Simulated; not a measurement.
# The cost of calculations on C4Br2O4Ru

C4Br2O4Ru has 11 atoms, and is taken here as neutral and with spin multiplicity 1. A run at the CCSD(T)/def2-SVP level (207 basis functions) needed 14 s, on one NVIDIA H100 GPU and 2 threads of an AMD EPYC 7R13 (Zen 3), building on an earlier run. Every run below took under a minute.

Neighbour distances: Ru–Br 2.57 Å, Ru–C 1.90 to 1.96 Å, C–O 1.15 Å. Single points, computed with an electronic-structure code. Settings: no search from other starts.

| Method | Basis | Energy (hartree) | Correlation energy (hartree) | HOMO–LUMO gap (eV) | Dipole (D) | Wall time | Hardware | Notes |
| --- | --- | --- | --- | --- | --- | --- | --- | --- |
| PBE-D4 | def2-TZVP (384 functions) | −5695.75089 | – | 2.72 | – | 3.1 s | 1 × NVIDIA H100 + 2 threads, AMD EPYC 7R13 (Zen 3) | core potential; started from an earlier run |
| r²SCAN-D4 | def2-TZVP (384 functions) | −5696.74614 | – | 3.08 | – | 3.3 s | 1 × NVIDIA H100 + 2 threads, AMD EPYC 7R13 (Zen 3) | core potential; started from an earlier run |
| HF | STO-3G (103 functions) | −9932.19092 | – | 11.30 | – | 5.0 s | 2 threads, AMD EPYC 7R13 (Zen 3) |  |
| HSE06-D4 | def2-TZVP (384 functions) | −5695.82483 | – | 4.00 | – | 3.2 s | 1 × NVIDIA H100 + 2 threads, AMD EPYC 7R13 (Zen 3) | core potential; started from an earlier run |
| PBE0-D4 | def2-TZVP (384 functions) | −5695.83666 | – | 4.77 | 4.46 | 6.0 s | 1 × NVIDIA H100 + 2 threads, AMD EPYC 7R13 (Zen 3) | core potential; started from an earlier run; also forces |
| r²SCAN0-D4 | def2-TZVP (384 functions) | −5696.58233 | – | 5.00 | – | 4.9 s | 1 × NVIDIA H100 + 2 threads, AMD EPYC 7R13 (Zen 3) | core potential; started from an earlier run |
| MP2 | def2-TZVP (384 functions) | −5692.84995 | −2.62920 | – | – | 7.0 s | 1 × NVIDIA H100 + 2 threads, AMD EPYC 7R13 (Zen 3) | 26 frozen orbitals; core potential; started from an earlier run |
| RPA@PBE | def2-TZVP (384 functions) | −5693.82125 | −3.79568 | – | – | 10 s | 1 × NVIDIA H100 + 2 threads, AMD EPYC 7R13 (Zen 3) | 26 frozen orbitals; core potential; started from an earlier run |
| CCSD(T) | def2-SVP (207 functions) | −5691.21039 | −2.19677 | – | – | 14 s | 1 × NVIDIA H100 + 2 threads, AMD EPYC 7R13 (Zen 3) | 26 frozen orbitals; core potential; started from an earlier run |

No ratio to PBE-D4/def2-TZVP is drawn for the higher levels, because of different settings or a start from an earlier run. A busy host probably lengthened the run of HF/STO-3G.

The CCSD(T)/def2-SVP run was launched with `dft run in.yaml --threads 2 --pin off --events-out ev --progress --plain --max-ram 22528MiB --backend cuda --devices 0, --max-vram 18GiB`.

Each time is the wall time of a single run on a host shared with other jobs, which makes it rough. Other jobs may have used the GPU too. The program was a development build of December 2026, and later builds may differ in speed. Results belong to these settings; their convergence is not shown here.
